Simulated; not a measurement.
# Timings for C3B2: PBE, CCSD(T) and more

C3B2 has 5 atoms, and is taken here as neutral and with spin multiplicity 1. A run at the CCSD(T)/def2-TZVPP level (155 basis functions) needed 22 s, on 2 threads of an Arm Neoverse V1, building on an earlier run. Every run below took under a minute.

Neighbour distances: C–C 1.30 to 1.57 Å, B–C 1.41 to 1.56 Å, B–B 1.53 Å. Single points, run with an electronic-structure code. Settings: no search from other starts; started from an earlier run. Each run used 2 threads of an Arm Neoverse V1.

| Method | Basis | Energy (hartree) | Correlation energy (hartree) | HOMO–LUMO gap (eV) | Dipole (D) | Wall time | Notes |
| --- | --- | --- | --- | --- | --- | --- | --- |
| PBE-D4 | def2-TZVP (155 functions) | −163.50890 | – | 1.08 | 1.86 | 1.9 s | also forces |
| B97M-V | def2-TZVP (155 functions) | −163.75571 | – | 1.20 | – | 5.5 s |  |
| r²SCAN-D4 | def2-TZVP (155 functions) | −163.61742 | – | 1.18 | – | 3.0 s |  |
| PBE0-D4 | def2-TZVP (155 functions) | −163.50168 | – | 2.67 | – | 1.8 s |  |
| r²SCANh-D4 | def2-TZVP (155 functions) | −163.60389 | – | 1.80 | – | 3.4 s |  |
| CCSD(T) | def2-TZVPP (155 functions) | −163.32505 | −0.69562 | – | – | 22 s | 5 frozen orbitals |

No ratio to PBE-D4/def2-TZVP is drawn for the higher levels, since the runs differ in settings. The T1 diagnostic reaches 0.047, so coupled cluster is less dependable here than usual.

The CCSD(T)/def2-TZVPP run was launched with `dft run in.yaml --threads 2 --pin off --events-out ev --progress --plain --max-ram 4352MiB`.

Times are wall-clock times, each measured once on a shared host, where other jobs can slow it. The program was a development build of December 2026, and later builds may differ in speed. Results belong to these settings; their convergence is not shown here.
